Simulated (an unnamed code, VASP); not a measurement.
# Lu7Pd2Te2: PBEsol and r²SCAN

The system is a crystal of composition Lu7Pd2Te2. A relaxation of cell and atoms at the r²SCAN level (11 atoms, 5×5×5 k mesh) finished in 6.1 min in the unnamed code, on 4 threads of an Intel Xeon 6975P-C (Granite Rapids).

Starting cell: 11 atoms, space group Imm2, edges of 9.153 Å, angles of 155.5°, 67.8° and 117.9°, 25.34 Å³ per atom. Relaxation of cell and atoms, computed with the unnamed code. Settings: plane waves to 500 eV with PAW (an earlier set); a 5×5×5 k mesh; no spin polarisation. r²SCAN took 6.1 min on 4 threads of an Intel Xeon 6975P-C (Granite Rapids). Result: relaxed volume 25.46 Å³/atom, no gap.

Another cell: 11 atoms, space group Imm2, edges of 9.292 Å, angles of 155.5°, 67.8° and 117.9°, 26.51 Å³ per atom. Single point with forces, stress and fields on a grid, run with VASP 6.6.1. Settings: plane waves to 520 eV with PAW (Lu, Pd, Te); a 5×5×5 k mesh; no spin polarisation; PBEsol. Result: no gap, pressure −4.6 GPa, largest force 0.012 eV/Å.

The r²SCAN run was launched with `dft run input.yaml --threads 4 --pin off --max-ram 10240MiB --backend cpu --events-out ev --progress --plain --runs-dir out`.

Each time is the wall time of a single run on a shared host, where other jobs can slow it. The times of the unnamed code are those of a development build of December 2026. Results belong to these settings; their convergence is not shown here.
